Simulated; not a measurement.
# What PBE and CCSD(T) cost for BSiH3Te

BSiH3Te has 6 atoms, and is taken here as neutral and with spin multiplicity 1. A run at the CCSD(T)/def2-TZVPP level (165 basis functions) finished in 33 s, on 2 threads of an Arm Neoverse V2.

Neighbour distances include: Si–Te 2.67 Å, B–Te 2.31 Å, B–Si 1.84 Å, Te–H 1.68 Å. Single points, run with an electronic-structure code. Settings: def2-TZVPP (165 functions); core potential. Each run used 2 threads of an Arm Neoverse V2.

| Method | Energy (hartree) | Correlation energy (hartree) | HOMO–LUMO gap (eV) | Wall time | Notes |
| --- | --- | --- | --- | --- | --- |
| PBE-D4 | −583.87329 | – | – | 1.4 s |  |
| r²SCAN-D4 | −584.12096 | – | – | 3.1 s |  |
| B3LYP-D4 | −584.18399 | – | – | 2.0 s |  |
| PBE0-D4 | −583.91766 | – | 3.56 | 2.1 s |  |
| ωB97M-V | −583.98823 | – | – | 7.0 s |  |
| CCSD(T) | −582.96134 | −0.72930 | – | 33 s | 10 frozen orbitals |

On like hardware and at like settings, r²SCAN-D4 took about 2.1 times as long as PBE-D4, ωB97M-V about 4.8 times and CCSD(T) about 22 times.

The CCSD(T) run was launched with `dft run in.yaml --threads 2 --pin off --events-out ev --progress --plain --max-ram 4352MiB`.

Times are wall-clock times, each measured once on a host shared with other jobs, which makes it rough. The times of the program are those of a development build of December 2026. Unless noted, its times include a search for a lower state from other starts. Results belong to these settings; their convergence is not shown here.
